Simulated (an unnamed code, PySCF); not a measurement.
# Timings for C3H7BrSi2: r²SCAN and more

C3H7BrSi2 (SMILES Br[SiH2][SiH]1C=CC1) has 13 atoms, and is taken here as neutral and with spin multiplicity 1.

Neighbour distances include: Si–Br 2.23 Å, Si–Si 2.30 Å, Si–C 1.89 to 1.93 Å, C–C 1.33 to 1.50 Å. Single points, computed with the unnamed code. Hardware for each run: 4 threads of an Arm Neoverse V1.
- r²SCAN-D4 (def2-SVP, 145 functions; no search from other starts): 2.2 s; energy −3270.95499 hartree
- HF (STO-3G, 58 functions): 0.24 s; energy −3232.18118 hartree

No cost ratio is given, since the runs differ in settings.

Another geometry was used too. Neighbour distances include: Si–Br 2.23 Å, Si–Si 2.31 Å, Si–C 1.89 to 1.93 Å, C–C 1.33 to 1.50 Å. NMR calculation with field gradients, computed with PySCF 2.14.0 (with in-house routines). Settings: pcSseg-1 (175 functions); density fitting; PBE0. Result: mean C shielding 77.5 ppm, mean H shielding 26.93 ppm, HOMO–LUMO gap 6.67 eV.

The r²SCAN-D4/def2-SVP run was launched with `dft run input.yaml --threads 4 --pin off --max-ram 7830MiB --events-out events.jsonl --progress --plain --runs-dir runs`.

Times are wall-clock times, each measured once on a shared host, where other jobs can slow it. The times of the unnamed code are those of a development build of December 2026. Unless noted, its times include a search for a lower state from other starts. Results belong to these settings; their convergence is not shown here.
